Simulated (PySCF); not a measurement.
# How long does TPSSh take for Tm2H6?

Tm2H6 has 8 atoms, and is taken here as neutral and with spin multiplicity 1. A run at the TPSSh level (96 basis functions) finished in 8.7 s in PySCF, on 2 threads of an Arm Neoverse V1, building on an earlier run.

Neighbour distances: Tm–Tm 3.48 Å, Tm–H 1.97 to 2.14 Å. Single points with forces, computed with PySCF 2.14.0. Settings: Tm lcecp-1-SVP with ECP58, H def2-SVP (96 functions); density fitting; 12 f electrons in the core, outside the multiplicity; started from an earlier run. Each one ran with 2 threads of an Arm Neoverse V1.
- PBE: 6.3 s; energy −81.14750 hartree, HOMO–LUMO gap 3.02 eV
- M06-L: 9.9 s; energy −81.18735 hartree, HOMO–LUMO gap 3.93 eV
- r²SCAN: 9.4 s; energy −81.18855 hartree, HOMO–LUMO gap 3.66 eV
- TPSSh: 8.7 s; energy −81.17765 hartree, HOMO–LUMO gap 4.28 eV

No ratio to PBE is drawn for M06-L, r²SCAN or TPSSh, because of a start from an earlier run.

The TPSSh run was launched with `OMP_NUM_THREADS=2 python run.py`.

Each time is the wall time of a single run on a host shared with other jobs, which makes it rough. Results belong to these settings; their convergence is not shown here.
